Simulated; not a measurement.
# SiPO at 12 levels of theory: results, times and hardware

SiPO has 3 atoms, and is taken here with a charge of +1 and with spin multiplicity 3, which need not be its ground state. A run at the CCSD(T)/def2-QZVPP level (197 basis functions) took 48 s, on 4 threads of an Arm Neoverse V2.

Neighbour distances: P–O 1.62 Å, Si–O 1.63 Å. Single points, computed with an electronic-structure code. Settings: unrestricted.

| Method | Basis | Energy (hartree) | Correlation energy (hartree) | Wall time | Hardware | Notes |
| --- | --- | --- | --- | --- | --- | --- |
| LDA | cc-pVDZ (50 functions) | −702.79144 | – | 1.8 s | 1 thread, Arm Neoverse V1 |  |
| PBE | cc-pVDZ (50 functions) | −705.36647 | – | 3.3 s | 1 thread, Arm Neoverse V1 |  |
| r²SCAN | cc-pVDZ (50 functions) | −705.65048 | – | 3.8 s | 1 thread, Arm Neoverse V1 | also forces |
| HF | cc-pVDZ (50 functions) | −704.26532 | – | 0.81 s | 1 thread, Arm Neoverse V1 |  |
| B3LYP | cc-pVDZ (50 functions) | −705.77973 | – | 1.8 s | 1 thread, Arm Neoverse V1 |  |
| PBE0 | cc-pVDZ (50 functions) | −705.40918 | – | 2.2 s | 1 thread, Arm Neoverse V1 | also forces |
| r²SCANh | cc-pVDZ (50 functions) | −705.64041 | – | 3.8 s | 1 thread, Arm Neoverse V1 |  |
| B2PLYP | cc-pVDZ (50 functions) | −705.43428 | – | 3.3 s | 1 thread, Arm Neoverse V1 | 11 frozen orbitals |
| RPA@PBE | cc-pVDZ (50 functions) | −704.76367 | −0.54378 | 4.4 s | 1 thread, Arm Neoverse V1 | 11 frozen orbitals |
| CCSD(T) | cc-pVDZ (50 functions) | −704.62098 | −0.35566 | 6.5 s | 1 thread, Arm Neoverse V1 | 11 frozen orbitals; also forces |
| CCSD(T) | def2-TZVPP (115 functions) | −704.76399 | −0.44151 | 17 s | 1 × NVIDIA H100 + 2 threads, AMD EPYC 7R13 (Zen 3) | 11 frozen orbitals |
| CCSD(T) | def2-QZVPP (197 functions) | −704.81481 | −0.47037 | 48 s | 4 threads, Arm Neoverse V2 | 11 frozen orbitals |
| CCSDT | 6-31G (35 functions) | −704.37222 | −0.20874 | 4.2 s | 1 thread, Arm Neoverse V1 | 11 frozen orbitals |
| CCSDT(Q) | cc-pVDZ (50 functions) | −704.62380 | −0.35847 | 41 s | 1 thread, Arm Neoverse V1 | 11 frozen orbitals |

No ratio to PBE/cc-pVDZ is drawn for the higher levels, because of different hardware or settings or searches for a lower state. CCSDT(Q)/cc-pVDZ lies 2.82 millihartree below CCSD(T)/cc-pVDZ.

The CCSD(T)/def2-QZVPP run was launched with `dft run in.yaml --threads 4 --pin off --events-out ev --progress --plain --max-ram 9574MiB`.

Each time is the wall time of a single run on a shared host, where other jobs can slow it. Other jobs may have used the GPU too. The times of the program are those of a development build of December 2026. Unless noted, its times include a search for a lower state from other starts. Results belong to these settings; their convergence is not shown here.
